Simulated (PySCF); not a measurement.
# What PBE and PBE0 cost for C5H8OSi

C5H8OSi (SMILES [SiH3]Cc1ccoc1) has 15 atoms, and is taken here as neutral and with spin multiplicity 1. An NMR calculation at the PBE0/pcSseg-1 level (166 basis functions) needed 19 s in PySCF, on 1 thread of an Arm Neoverse V2. Every run below took under a minute.

Neighbour distances include: Si–C 1.91 Å, C–O 1.34 to 1.35 Å, C–C 1.36 to 1.48 Å, Si–H 1.46 Å. NMR calculations with field gradients, computed with PySCF 2.14.0 (with in-house routines). Settings: pcSseg-1 (166 functions); density fitting. Each run used 1 thread of an Arm Neoverse V2.
- PBE (also a triplet excitation): 27 s; mean C shielding 74.7 ppm, mean H shielding 26.96 ppm, HOMO–LUMO gap 4.81 eV
- PBE0: 19 s; mean C shielding 77.4 ppm, mean H shielding 27.04 ppm, HOMO–LUMO gap 6.79 eV

No ratio is drawn from the two times, since the runs differ in settings.

Times are wall-clock times, each measured once on a host shared with other jobs, which makes it rough. The results hold for the settings shown, and need not be converged.
